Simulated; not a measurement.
# What PBE and PBE0 cost for Be3O3

Be3O3 has 6 atoms, and is taken here as neutral and with spin multiplicity 1. A run at the PBE0-D4/def2-TZVP level (150 basis functions) finished in 11 s, on 4 threads of an Intel Xeon Platinum 8488C (Sapphire Rapids), building on an earlier run. Every run below took under a minute.

Neighbour distances: Be–O 1.40 to 1.45 Å. Single points, computed with an electronic-structure code. Settings: def2-TZVP (150 functions); no search from other starts; started from an earlier run. Hardware for each run: 4 threads of an Intel Xeon Platinum 8488C (Sapphire Rapids).

| Method | Energy (hartree) | HOMO–LUMO gap (eV) | Dipole (D) | Wall time | Notes |
| --- | --- | --- | --- | --- | --- |
| PBE-D4 | −269.82991 | – | 10.70 | 4.0 s | also forces |
| revPBE-D4 | −270.07833 | – | – | 2.0 s |  |
| r²SCAN-D4 | −270.00657 | – | – | 3.9 s |  |
| LC-ωPBE | −269.86552 | 1.90 | – | 2.4 s |  |
| PBE0-D4 | −269.80071 | 0.48 | – | 11 s |  |

No ratio to PBE-D4 is drawn for r²SCAN-D4, LC-ωPBE or PBE0-D4, since the runs differ in settings.

The PBE0-D4 run was launched with `dft run in.yaml --threads 4 --pin off --events-out ev --progress --plain --max-ram 3916MiB`.

Each time is the wall time of a single run on a shared host, where other jobs can slow it. The times of the program are those of a development build of December 2026. Results belong to these settings; their convergence is not shown here.
